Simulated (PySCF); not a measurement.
# How long does PBE0 take for C5H8F2?

C5H8F2 (SMILES C=C(CC)C(F)F) has 15 atoms, and is taken here as neutral and with spin multiplicity 1. An NMR calculation at the PBE0/pcSseg-1 level (159 basis functions) took 17 s in PySCF, on 1 thread of an Arm Neoverse V1. Every run below took under a minute.

Neighbour distances: C–F 1.35 to 1.36 Å, C–C 1.32 to 1.53 Å, C–H 1.08 to 1.10 Å. NMR calculations, run with PySCF 2.14.0 (with in-house routines). Settings: density fitting. Each run used 1 thread of an Arm Neoverse V1.

| Method | Basis | Mean C shielding (ppm) | Mean H shielding (ppm) | HOMO–LUMO gap (eV) | Wall time | Notes |
| --- | --- | --- | --- | --- | --- | --- |
| HCTH407 | 6-311+G(2d,p) (237 functions) | 100.4 | 28.65 | 5.42 | 46 s |  |
| PBE0 | pcSseg-1 (159 functions) | 98.6 | 28.45 | 7.71 | 17 s | also field gradients |

No ratio is drawn from the two times, since the runs differ in settings.

Each time is the wall time of a single run on a shared host, where other jobs can slow it. The results hold for the settings shown, and need not be converged.
